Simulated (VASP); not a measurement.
# GaN (F-43m) in VASP: further runs, part 3 of 3

VASP 6.6.1. The steps go on from the part before.

### 6 Elastic constants, LDA

Contents of INCAR:

```
SYSTEM = GaN
ALGO = Normal
EDIFF = 1E-8
ENCUT = 600
IBRION = 6
ISIF = 3
ISMEAR = 0
LASPH = .True.
LCHARG = .True.
LREAL = .False.
LWAVE = .False.
NBANDS = 16
NELM = 80
NFREE = 2
NSW = 1
POTIM = 0.015
PREC = Accurate
SIGMA = 0.01
```

Contents of KPOINTS:

```
k-points
0
Gamma
  7 7 7
  0 0 0
```

Contents of POSCAR:

```
GaN
1.0
    0.0000000000      2.2535006075      2.2535006075
    2.2535006075      0.0000000000      2.2535006075
    2.2535006075      2.2535006075      0.0000000000
Ga N
1 1
Direct
    0.0000000000      0.0000000000      0.0000000000
    0.2500000000      0.2500000000      0.2500000000
```

Potentials or basis: VASP PAW LDA potentials, release 64 (Ga_d, N).

Command:

```console
cat potpaw_LDA.64/Ga_d/POTCAR potpaw_LDA.64/N/POTCAR > POTCAR
mpirun -np 1 vasp_std > vasp.out
```

OUTCAR:

```text
SYSTEM = GaN
   EDIFF = 1E-8
   ENCUT = 600
   IBRION = 6
   ISIF = 3
   ISMEAR = 0
   LASPH = .True.
   LREAL = .False.
   NELM = 80
   NFREE = 2
   NSW = 1
   POTIM = 0.015
   PREC = Accurate

 ion  position               nearest neighbor table
   1  0.000  0.000  0.000-   2 1.95   2 1.95   2 1.95   2 1.95
   2  0.250  0.250  0.250-   1 1.95   1 1.95   1 1.95   1 1.95

  LATTYP: Found a face centered cubic cell.
 ALAT       =     4.5070012150

  Lattice vectors:

 A1 = (   0.0000000000,   2.2535006075,   2.2535006075)
 A2 = (   2.2535006075,   0.0000000000,   2.2535006075)
 A3 = (   2.2535006075,   2.2535006075,   0.0000000000)

Analysis of symmetry for initial positions (statically):
[... 5 lines left out ...]
 face centered cubic supercell.

 Subroutine GETGRP returns: Found 24 space group operations
 (whereof 24 operations were pure point group operations)
 out of a pool of 48 trial point group operations.

The static configuration has the point symmetry T_d .

Analysis of symmetry for dynamics (positions and initial velocities):
[... 5 lines left out ...]
 face centered cubic supercell.

 Subroutine GETGRP returns: Found 24 space group operations
 (whereof 24 operations were pure point group operations)
[... 811 lines left out ...]
  -------------------------------------------------------------------------------------
  Total       -0.8025647     -0.7985013     -0.7985013      0.0000000      0.1120461      0.0000000
  in kB      -56.1807559    -55.8963132    -55.8963132      0.0000000      7.8433998      0.0000000
  external PRESSURE =     -55.9911274 kB  Pullay stress =       0.0000000 kB
[... 17 lines left out ...]
  FREE ENERGIE OF THE ION-ELECTRON SYSTEM (eV)
  ---------------------------------------------------
  free  energy   TOTEN  =       -13.9305422428 eV

  energy  without entropy=      -13.9305422428  energy(sigma->0) =      -13.93054224

 INTERNAL STRAIN TENSORS FROM STRAINED CELLS
 ============================================

 INTERNAL STRAIN TENSOR FOR ION    1 for displacements in x,y,z  (eV/Angst):
          X           Y           Z          XY          YZ          ZX
  --------------------------------------------------------------------------------
  x     0.00000     0.00000    -0.00000    -0.00000     7.47912     0.00000
  y     0.00000     0.00000    -0.00000    -0.00000     0.00000     7.47908
  z     0.00000     0.00000     0.00000     7.47919     0.00000    -0.00000

 INTERNAL STRAIN TENSORS FROM DISPLACED ATOMS
 ============================================

 INTERNAL STRAIN TENSOR FOR ION    1 for displacements in x,y,z  (eV/Angst):
          X           Y           Z          XY          YZ          ZX
  --------------------------------------------------------------------------------
  x     0.00000    -0.00000    -0.00000     0.00000     7.47032     0.00000
  y     0.00000     0.00000     0.00000     0.00000     0.00000     7.47032
  z    -0.00000    -0.00000     0.00000     7.47032     0.00000     0.00000

 INTERNAL STRAIN TENSOR FOR ION    2 for displacements in x,y,z  (eV/Angst):
          X           Y           Z          XY          YZ          ZX
  --------------------------------------------------------------------------------
  x    -0.00000     0.00000     0.00000     0.00000    -7.47209     0.00000
  y     0.00000    -0.00000     0.00000     0.00000     0.00000    -7.47209
  z     0.00000     0.00000    -0.00000    -7.47209     0.00000     0.00000

 Eigenvectors and eigenvalues of the dynamical matrix
 ----------------------------------------------------

   1 f  =   15.868127 THz    99.702385 2PiTHz  529.303757 cm-1    65.625272 meV
             X         Y         Z           dx          dy          dz
      0.000000  0.000000  0.000000    -0.053187   -0.325038   -0.242678
      1.126750  1.126750  1.126750     0.118630    0.724969    0.541272
[... 21 lines left out ...]
   6 f/i=    0.003038 THz     0.019088 2PiTHz    0.101337 cm-1     0.012564 meV
             X         Y         Z           dx          dy          dz
      0.000000  0.000000  0.000000     0.029471   -0.615278   -0.673197
      1.126750  1.126750  1.126750     0.013213   -0.275858   -0.301826

--------------------------------------------------------------------------------------------------------

 ELASTIC MODULI CONTR FROM IONIC RELAXATION (kBar)
 Direction    XX          YY          ZZ          XY          YZ          ZX
 --------------------------------------------------------------------------------
 XX          -0.0000      0.0000      0.0000      0.0000     -0.0000      0.0000
 YY           0.0000     -0.0000     -0.0000      0.0000      0.0000     -0.0000
 ZZ           0.0000     -0.0000     -0.0000     -0.0000      0.0000      0.0000
 XY           0.0000      0.0000     -0.0000   -325.1663      0.0000      0.0000
 YZ          -0.0000      0.0000      0.0000      0.0000   -325.1663      0.0000
 ZX           0.0000     -0.0000      0.0000      0.0000      0.0000   -325.1663
 --------------------------------------------------------------------------------

 TOTAL ELASTIC MODULI (kBar)
 Direction    XX          YY          ZZ          XY          YZ          ZX
 --------------------------------------------------------------------------------
 XX        2687.9963   1379.1508   1379.1508     -0.0000     -0.0000      0.0000
 YY        1379.1508   2687.9963   1379.1508      0.0000     -0.0000      0.0000
 ZZ        1379.1508   1379.1508   2687.9963     -0.0000      0.0000      0.0000
 XY          -0.0000      0.0000     -0.0000   1552.7666     -0.0000      0.0000
 YZ          -0.0000     -0.0000      0.0000     -0.0000   1552.7666      0.0000
 ZX           0.0000      0.0000      0.0000      0.0000      0.0000   1552.7666
 --------------------------------------------------------------------------------
```

stdout:

```text
POSCAR found type information on POSCAR GaN
 POSCAR found :  2 types and       2 ions
 scaLAPACK will be used
 LDA part: xc-table for (Slater(with rela. corr.)+CA(PZ))
 , standard interpolation
 POSCAR, INCAR and KPOINTS ok, starting setup
 FFT: planning ... GRIDC
 FFT: planning ... GRID_SOFT
 FFT: planning ... GRID
 WAVECAR not read
 entering main loop
 Found     2 degrees of freedom:
 Adding 6 more for cell shape distortion
 Finite differences POTIM= 0.01500 DOF=   8
 bond charge predicted
 Finite differences progress:
 bond charge predicted
 Finite differences progress:
 bond charge predicted
 Finite differences progress:
 bond charge predicted
 Finite differences progress:
 bond charge predicted
 Finite differences progress:
 bond charge predicted
 Finite differences progress:
 bond charge predicted
 Finite differences progress:
 bond charge predicted
 Finite differences progress:
 bond charge predicted
 Finite differences progress:
 bond charge predicted
 Finite differences progress:
 bond charge predicted
 Finite differences progress:
 bond charge predicted
 Finite differences progress:
 bond charge predicted
 Finite differences progress:
 bond charge predicted
 Finite differences progress:
 bond charge predicted
 Finite differences progress:
 bond charge predicted
 Finite differences progress:
```

It took 3.7 min on 1 thread of Intel Xeon Platinum 8488C (Sapphire Rapids), shared host; peak memory 0.21 GiB.

Results:

- Elastic constants C11, C12, C44: 263, 132, 155 GPa
- Voigt bulk modulus: 176 GPa
- Highest phonon frequency at Γ, LO-TO splitting left out: 529 cm⁻¹

Phonon frequencies in cm⁻¹ (negative: imaginary):
```
              q point        frequencies
(0.000, 0.000, 0.000)  0 0 0 529 529 529
```

Elastic tensor in Voigt notation (GPa, in the Cartesian axes of the cell as first typed):
```
263 132 132   0   0   0
132 263 132   0   0   0
132 132 263   0   0   0
  0   0   0 155   0   0
  0   0   0   0 155   0
  0   0   0   0   0 155
```

Clamped-ion elastic tensor (GPa):
```
263 132 132   0   0   0
132 263 132   0   0   0
132 132 263   0   0   0
  0   0   0 188   0   0
  0   0   0   0 188   0
  0   0   0   0   0 188
```

Pressure term: the cell is under a tension of 5.6 GPa (a pressure of −5.6 GPa), the mean of the first three numbers on OUTCAR's first "in kB" line. That line isn't among those quoted here. By convention, VASP's IBRION = 6 tables give the curvature of the energy in logarithmic strain, while the moduli and stability follow from the slopes of stress against strain. In a stressed cell the two differ by the pressure in the nine constants of the upper-left block (C11, C12, …, C33). So 5.6 GPa was taken from those nine, and the others, such as C44, are unchanged. That makes C11 263 GPa in place of 269, and the Voigt bulk modulus 176 GPa in place of 182. The table in the OUTCAR excerpt is as VASP printed it.

Caveat: the cell is under stress, which shifts elastic constants.

### 7 How close it comes

Step 5. Measured gap of GaN: 3.299 eV (direct; 0 K; a printed reference work, textbook). This calculation gives 1.68 eV (-1.62 eV). Spin-orbit coupling on Ga is left out. The value is that of PBEsol, without temperature or zero-point motion. Semilocal functionals fall short of measured gaps as a rule. The cell is a database's relaxed one, not the measured one, which moves gaps too.
